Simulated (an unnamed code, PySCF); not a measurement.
# Timings for C4H5FO3Si: CCSD(T) and more

C4H5FO3Si (SMILES O[SiH](O)c1occc1F) has 14 atoms, and is taken here as neutral and with spin multiplicity 1. A run at the CCSD(T)/def2-SVP level (155 basis functions) needed 45 s in the unnamed code, on 4 threads of an Arm Neoverse V2.

Neighbour distances include: Si–O 1.61 to 1.63 Å, Si–C 1.89 Å, C–F 1.34 Å, C–O 1.34 to 1.35 Å. NMR calculations with field gradients, run with PySCF 2.14.0 (with in-house routines). Settings: density fitting. Each run used 1 thread of an Arm Neoverse V1.

| Method | Basis | Mean C shielding (ppm) | Mean H shielding (ppm) | HOMO–LUMO gap (eV) | Notes |
| --- | --- | --- | --- | --- | --- |
| B97-D | 3-21G (95 functions) | 85.1 | 28.55 | 4.92 | continuum solvent, chloroform; also a triplet excitation |
| PBE0 | pcSseg-1 (185 functions) | 42.4 | 26.98 | 6.59 |  |

Another geometry was used too. Neighbour distances include: Si–O 1.66 Å, Si–C 1.87 Å, C–F 1.34 Å, C–O 1.35 to 1.38 Å. Single points, run with the unnamed code. Hardware for each run: 4 threads of an Arm Neoverse V2.

| Method | Basis | Energy (hartree) | Correlation energy (hartree) | Wall time | Notes |
| --- | --- | --- | --- | --- | --- |
| MP2 | def2-TZVPP (360 functions) | −769.32455 | −1.69761 | 10 s | 13 frozen orbitals |
| CCSD(T) | def2-SVP (155 functions) | −768.35989 | −1.42539 | 45 s | 13 frozen orbitals |

No ratio is drawn from the two times, since the runs differ in settings.

Another geometry was used too. Neighbour distances include: Si–O 1.61 to 1.63 Å, Si–C 1.87 Å, C–F 1.34 Å, C–O 1.34 to 1.36 Å. Single point, computed with the unnamed code. Settings: def2-SVP (155 functions); no search from other starts. r²SCAN-D4 took 1.8 s on 4 threads of an Arm Neoverse V2. Result: energy −769.77681 hartree.

The CCSD(T)/def2-SVP run was launched with `dft run input.yaml --threads 4 --pin off --max-ram 7830MiB --events-out events.jsonl --progress --plain --runs-dir runs`.

Each time is the wall time of a single run on a host shared with other jobs, which makes it rough. The unnamed code was a development build of December 2026, and later builds may differ in speed. Unless noted, its times include a search for a lower state from other starts. Results belong to these settings; their convergence is not shown here.
